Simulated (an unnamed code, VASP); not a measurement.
LuLa3As4: PBEsol and r²SCAN

The system is a crystal of composition LuLa3As4. A relaxation of cell and atoms at the r²SCAN+rVV10 level (8 atoms, 4×4×4 k mesh) needed 61 min in VASP, with 1 MPI rank on an AMD EPYC (Zen 5).

Starting cell: 8 atoms, space group Pm-3m, edges of 5.999 Å, angles of 90°, 26.99 Å³ per atom. Relaxation of cell and atoms, computed with VASP 6.6.1. Settings: plane waves to 660 eV with PAW (As, La, Lu); a 4×4×4 k mesh; no spin polarisation. r²SCAN+rVV10 took 61 min with 1 MPI rank on an AMD EPYC (Zen 5). Result: relaxed volume 27.96 Å³/atom, gap 0.10 eV.

The time of r²SCAN+rVV10 includes a first relaxation with PBE, which took 20 min.

Starting cell: 8 atoms, space group P1, edges of 5.934, 6.032 and 6.019 Å, angles of 90.2°, 90° and 89.6°, 26.93 Å³ per atom. Relaxation of cell and atoms, run with the unnamed code. Further output: fields on a grid. Settings: plane waves to 420 eV with PAW; a 4×4×4 k mesh; no spin polarisation; PBEsol. Result: relaxed volume 26.99 Å³/atom, no gap.

Each step of the r²SCAN+rVV10 run was launched with:
    mpirun -np 1 vasp_std > vasp.out

Each time is the wall time of a single run on a shared host, where other jobs can slow it. Gaps are read on the k mesh, which can miss the band edges. Results belong to these settings; their convergence is not shown here.
